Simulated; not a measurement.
# Ga34SiN36 at 3 levels of theory: results, times and hardware

The system is a supercell of composition Ga34SiN36 with a charge of −1 per cell. A run at the HSE06 level (71 atoms, 1×1×1 shifted k mesh) needed 65 s, on one NVIDIA H100 GPU and 4 threads of an AMD EPYC 7R13 (Zen 3), building on an earlier run. Every run below took under five minutes.

Cell: 71 atoms, edges of 9.656, 9.656 and 10.487 Å, angles of 90°, 90° and 120°, 11.93 Å³ per atom. Single points with forces, run with an electronic-structure code. Settings: spin-polarised; total moment held. Each run used one NVIDIA H100 GPU and 4 threads of an AMD EPYC 7R13 (Zen 3).

| Method | Basis | k mesh | Gap (eV) | Largest force (eV/Å) | Net moment (μB) | Wall time | Notes |
| --- | --- | --- | --- | --- | --- | --- | --- |
| PBE | PAW (an earlier set), 420 eV | 2×2×2 shifted | 0.16 | 0.099 | 1.00 | 19 s | started from an earlier run; also populations, field gradients and analysis of states |
| r²SCAN | PAW (an earlier set), 500 eV | 2×2×2 shifted | 0.21 | 0.305 | 1.00 | 7.6 s |  |
| HSE06 | PAW (an earlier set), 420 eV | 1×1×1 shifted | 0.81 | 0.598 | 1.00 | 65 s | started from an earlier run; also populations, field gradients and analysis of states |

No ratio to PBE is drawn for r²SCAN or HSE06, since the runs differ in settings. At one k point in this cell, the results of HSE06 may be off.

Each time is the wall time of a single run on a host shared with other jobs, which makes it rough. Other jobs may have used the GPU too. The times of the program are those of a development build of December 2026. With spin, its times can include a search for a lower state. Gaps lie between the cell's highest filled and lowest empty level on the k mesh. The 1×1×1 mesh is coarse, and a denser one would cost more. Results belong to these settings; their convergence is not shown here.
